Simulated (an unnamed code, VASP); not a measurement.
# Timings for La2NCl3: r²SCAN

The system is a crystal of composition La2NCl3. A relaxation of cell and atoms at the r²SCAN+rVV10 level (6 atoms, 6×6×4 k mesh) finished in 3.8 min in the unnamed code, on 2 threads of an Intel Xeon at 2.5 GHz (Skylake/Cascade Lake).

Starting cell: 6 atoms, space group P-3m1, edges of 4.381, 4.381 and 8.207 Å, angles of 90°, 90° and 120°, 22.73 Å³ per atom. Relaxation of cell and atoms, computed with the unnamed code. Settings: plane waves to 500 eV with PAW; a 6×6×4 k mesh; no spin polarisation. r²SCAN+rVV10 took 3.8 min on 2 threads of an Intel Xeon at 2.5 GHz (Skylake/Cascade Lake). Result: relaxed volume 23.17 Å³/atom, gap 1.85 eV.

Starting cell: 6 atoms, space group P-3m1, edges of 4.102, 4.102 and 10.146 Å, angles of 90°, 90° and 120°, 24.65 Å³ per atom. Relaxation of cell and atoms, computed with VASP 6.6.1. Settings: plane waves to 600 eV with PAW (Cl, La, N); a 6×6×2 k mesh; no spin polarisation; PBEsol. Result: relaxed volume 22.73 Å³/atom, gap 1.62 eV.

The r²SCAN+rVV10 run was launched with `dft run input.yaml --threads 2 --pin off --max-ram 2211MiB --backend cpu --events-out ev --progress --plain --runs-dir out`.

Each time is the wall time of a single run on a host shared with other jobs, which makes it rough. The times of the unnamed code are those of a development build of December 2026. Gaps are read on the k mesh, which can miss the band edges. Results belong to these settings; their convergence is not shown here.
